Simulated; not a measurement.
What PBE and CCSD(T) cost for CH6Te

CH6Te (SMILES C.[TeH2]) has 8 atoms, and is taken here as neutral and with spin multiplicity 1. A run at the CCSD(T)/def2-TZVPPD level (198 basis functions) needed 37 s, on 4 threads of an Arm Neoverse V2. Every run below took under a minute.

Neighbour distances: Te–H 1.65 to 1.66 Å, C–H 1.09 Å. No bond of normal length joins CH4 and H2Te, which come within 3.15 Å. Single points, run with an electronic-structure code. Settings: core potential. Hardware for each run: 4 threads of an Arm Neoverse V2.

Method     Basis                        Energy (hartree)  Correlation energy (hartree)  HOMO–LUMO gap (eV)  Wall time  Notes
BLYP-D4    def2-TZVPPD (198 functions)  −309.66436        –                             –                   1.1 s
PBE-D4     def2-TZVPPD (198 functions)  −309.66744        –                             –                   0.95 s
B97M-V     def2-TZVPPD (198 functions)  −309.73442        –                             –                   4.1 s
r²SCAN-D4  def2-TZVPPD (198 functions)  −309.81658        –                             –                   1.9 s
HSE06-D4   def2-TZVPPD (198 functions)  −309.69271        –                             –                   1.4 s
PBE0-D4    def2-TZVPPD (198 functions)  −309.69812        –                             5.86                1.2 s
ωB97M-V    def2-TZVPPD (198 functions)  −309.66744        –                             –                   4.0 s
B2PLYP     def2-TZVPPD (198 functions)  −309.52013        –                             –                   2.5 s      5 frozen orbitals
MP2        def2-QZVPPD (352 functions)  −309.22240        −0.85101                      –                   6.5 s      5 frozen orbitals
CCSD(T)    def2-TZVPPD (198 functions)  −309.07405        −0.70671                      –                   37 s       5 frozen orbitals

At the same numerical settings on the same kind of machine, ωB97M-V/def2-TZVPPD took about 3.4 times as long as BLYP-D4/def2-TZVPPD, B2PLYP/def2-TZVPPD about 2.1 times and CCSD(T)/def2-TZVPPD about 32 times. No ratio to BLYP-D4/def2-TZVPPD is drawn for MP2/def2-QZVPPD, since the runs differ in settings.

The CCSD(T)/def2-TZVPPD run was launched with:
    dft run in.yaml --threads 4 --pin off --events-out ev --progress --plain --max-ram 9574MiB

Each time is the wall time of a single run on a host shared with other jobs, which makes it rough. The program was a development build of December 2026, and later builds may differ in speed. Unless noted, its times include a search for a lower state from other starts. Results belong to these settings; their convergence is not shown here.
